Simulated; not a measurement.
What PBE and CCSD(T) cost for TaSe2

TaSe2 has 3 atoms, and is taken here with a charge of +1 and with spin multiplicity 1. A run at the CCSD(T)/def2-TZVPP level (152 basis functions) finished in 18 s, on 4 threads of an AMD EPYC 7B13 (Zen 3), building on an earlier run. Every run below took under a minute.

Neighbour distances: Ta–Se 2.26 Å. Single points, run with an electronic-structure code. Settings: no search from other starts; core potential; started from an earlier run. Each one ran with 4 threads of an AMD EPYC 7B13 (Zen 3).

Method      Basis                       Energy (hartree)  Correlation energy (hartree)  HOMO–LUMO gap (eV)  Wall time  Notes
PBE-D4      def2-TZVP (136 functions)   −4859.20310       –                             0.37                1.1 s
B97M-V      def2-TZVP (136 functions)   −4858.99238       –                             0.88                4.0 s
r²SCAN-D4   def2-TZVP (136 functions)   −4859.88102       –                             0.86                2.2 s
LC-ωPBE     def2-TZVP (136 functions)   −4859.18027       –                             7.01                1.5 s
PBE0-D4     def2-TZVP (136 functions)   −4859.29327       –                             2.31                1.7 s
r²SCANh-D4  def2-TZVP (136 functions)   −4859.84852       –                             1.56                2.7 s
PBE-QIDH    def2-TZVP (136 functions)   −4858.54815       –                             –                   2.7 s      18 frozen orbitals
MP2         def2-TZVP (136 functions)   −4856.70992       −0.88774                      –                   1.9 s      18 frozen orbitals
RPA@PBE     def2-TZVP (136 functions)   −4856.99173       −1.22813                      –                   2.2 s      18 frozen orbitals
CCSD(T)     def2-TZVPP (152 functions)  −4856.77265       −0.94863                      –                   18 s       18 frozen orbitals

No ratio to PBE-D4/def2-TZVP is drawn for the higher levels, because of different settings or a start from an earlier run.

The CCSD(T)/def2-TZVPP run was launched with:
    dft run in.yaml --threads 4 --pin off --events-out ev --progress --plain --max-ram 3916MiB

Times are wall-clock times, each measured once on a shared host, where other jobs can slow it. The times of the program are those of a development build of December 2026. Results belong to these settings; their convergence is not shown here.
